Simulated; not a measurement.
# Timings for AlSiH3O4Cl2: r²SCAN, CCSD(T) and more

AlSiH3O4Cl2 (SMILES [OH][Al]([Cl])[O][Si](O)(O)Cl) has 11 atoms, and is taken here as neutral and with spin multiplicity 1. A run at the CCSD(T)/def2-SVP level (143 basis functions) took 17 s, on 2 threads of an Intel Xeon 6975P-C (Granite Rapids). Every run below took under a minute.

Neighbour distances include: Si–Cl 2.06 Å, Al–Cl 2.08 Å, Si–O 1.62 to 1.65 Å, Al–O 1.69 to 1.71 Å. Single points, computed with an electronic-structure code. Each one ran with 2 threads of an Intel Xeon 6975P-C (Granite Rapids).
- MP2 (def2-TZVPP, 334 functions; 24 frozen orbitals): 15 s; energy −1753.18743 hartree, correlation energy −1.50833 hartree
- CCSD(T) (def2-SVP, 143 functions; 24 frozen orbitals): 17 s; energy −1751.98075 hartree, correlation energy −1.21115 hartree

No ratio is drawn from the two times, since the runs differ in settings.

Another geometry was used too. Neighbour distances include: Si–Cl 2.01 Å, Al–Cl 2.02 Å, Si–O 1.61 to 1.62 Å, Al–O 1.64 to 1.68 Å. Single point, computed with an electronic-structure code. Settings: def2-SVP (143 functions); no search from other starts. r²SCAN-D4 took 1.9 s on 2 threads of an Intel Xeon 6975P-C (Granite Rapids). Result: energy −1754.47658 hartree, HOMO–LUMO gap 6.87 eV.

The CCSD(T)/def2-SVP run was launched with `dft run input.yaml --threads 2 --pin off --max-ram 6090MiB --events-out events.jsonl --progress --plain --runs-dir runs`.

Times are wall-clock times, each measured once on a host shared with other jobs, which makes it rough. The program was a development build of December 2026, and later builds may differ in speed. Unless noted, its times include a search for a lower state from other starts. The results hold for the settings shown, and need not be converged.
